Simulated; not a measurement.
# Timings for CH8B2OSi: PBE, CCSD(T) and more

CH8B2OSi (SMILES BC(B)O[SiH3]) has 13 atoms, and is taken here as neutral and with spin multiplicity 1. A run at the CCSD(T)/def2-TZVPP level (278 basis functions) needed 2.4 min, on 4 threads of an Arm Neoverse V2. Every run below took under five minutes.

Neighbour distances include: Si–O 1.64 Å, C–O 1.41 Å, B–C 1.55 Å, Si–H 1.48 to 1.49 Å. Single points, run with an electronic-structure code. Each run used 4 threads of an Arm Neoverse V2.

| Method | Basis | Energy (hartree) | Correlation energy (hartree) | HOMO–LUMO gap (eV) | Dipole (D) | Wall time | Notes |
| --- | --- | --- | --- | --- | --- | --- | --- |
| PBE-D4 | def2-TZVPP (278 functions) | −456.99347 | – | 3.61 | 0.88 | 2.3 s | also forces |
| r²SCAN-D4 | def2-TZVPP (278 functions) | −457.24848 | – | 4.25 | 0.91 | 4.3 s | also forces |
| B3LYP-D4 | def2-TZVPP (278 functions) | −457.43329 | – | 5.58 | 0.95 | 4.2 s | also forces |
| PBE0-D4 | def2-TZVPP (278 functions) | −457.04914 | – | 6.03 | – | 2.6 s |  |
| ωB97X-V | def2-TZVPP (278 functions) | −457.28601 | – | 10.63 | – | 7.0 s |  |
| B2PLYP | def2-TZVPP (278 functions) | −457.11142 | – | – | – | 4.8 s | 9 frozen orbitals |
| MP2 | def2-QZVPP (538 functions) | −456.55129 | −0.78411 | – | – | 21 s | 9 frozen orbitals |
| CCSD(T) | def2-TZVPP (278 functions) | −456.56881 | −0.81917 | – | – | 2.4 min | 9 frozen orbitals |

At the same numerical settings on the same kind of machine, r²SCAN-D4/def2-TZVPP took about 1.8 times as long as PBE-D4/def2-TZVPP, and B3LYP-D4/def2-TZVPP about 1.8 times. No ratio to PBE-D4/def2-TZVPP is drawn for the other higher levels, since the runs differ in settings.

The CCSD(T)/def2-TZVPP run was launched with `dft run in.yaml --threads 4 --pin off --events-out ev --progress --plain --max-ram 10444MiB`.

Each time is the wall time of a single run on a shared host, where other jobs can slow it. The program was a development build of December 2026, and later builds may differ in speed. Unless noted, its times include a search for a lower state from other starts. Results belong to these settings; their convergence is not shown here.
